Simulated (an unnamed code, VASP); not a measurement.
# B18SbN17 at 4 levels of theory: results, times and hardware

The system is a supercell of composition B18SbN17. A run at the HSE06 level (36 atoms, 1×1×1 shifted k mesh) finished in 7.6 s in the unnamed code, on 8 threads of an Intel Xeon 6975P-C (Granite Rapids), building on an earlier run.

Cell: 36 atoms, edges of 7.465, 7.465 and 6.495 Å, angles of 90°, 90° and 120°, 8.71 Å³ per atom. Single points with forces, run with the unnamed code. Settings: a 1×1×1 shifted k mesh; no spin polarisation.

| Method | Basis | Gap (eV) | Largest force (eV/Å) | Wall time | Hardware | Notes |
| --- | --- | --- | --- | --- | --- | --- |
| PBE | PAW (an earlier set), 550 eV | 2.68 | 0.011 | 1.2 s | 8 threads, Intel Xeon 6975P-C (Granite Rapids) |  |
| r²SCAN | PAW (an earlier set), 500 eV | 3.08 | 0.425 | 1.7 s | 8 threads, Intel Xeon 6975P-C (Granite Rapids) |  |
| HSE06 | PAW (an earlier set), 420 eV | 3.76 | 0.499 | 7.6 s | 8 threads, Intel Xeon 6975P-C (Granite Rapids) | started from an earlier run; also populations and analysis of states |
| HSE06 | PAW (an earlier set), 420 eV | 3.76 | 0.499 | 16 s | 1 × NVIDIA H100 + 2 threads, AMD EPYC 7R13 (Zen 3) | started from an earlier run; also populations and analysis of states |

No ratio to PBE is drawn for r²SCAN, HSE06 (CPU) or HSE06 (GPU), since the runs differ in hardware or settings.

The cell is the same as above. Single points with forces, stress and fields on a grid, computed with VASP 6.6.1. Settings: a 1×1×1 shifted k mesh; no spin polarisation; symmetry off. Hardware for each run: 1 MPI rank on an Intel Xeon.

| Method | Basis | Gap (eV) | Pressure (GPa) | Largest force (eV/Å) | Notes |
| --- | --- | --- | --- | --- | --- |
| LDA | PAW (B, N, Sb), 520 eV | 2.56 | 9.0 | 0.306 |  |
| r²SCAN | PAW (B, N, Sb), 580 eV | 3.11 | 14.3 | 0.247 |  |
| HSE06 | PAW (B, N, Sb), 520 eV | 3.86 | 11.7 | 0.368 | PRECFOCK = Fast |

The gap is 1.30 eV wider with HSE06 than with LDA.

The HSE06 (unnamed code, CPU) run was launched with `dft run input.yaml --threads 8 --pin off --max-ram 18841MiB --backend cpu --events-out ev --progress --plain --runs-dir out`.

Each time is the wall time of a single run on a host shared with other jobs, which makes it rough. Other jobs may have used the GPU too. The times of the unnamed code are those of a development build of December 2026. Gaps lie between the cell's highest filled and lowest empty level on the k mesh. The 1×1×1 mesh is coarse, and a denser one would cost more. The results hold for the settings shown, and need not be converged.
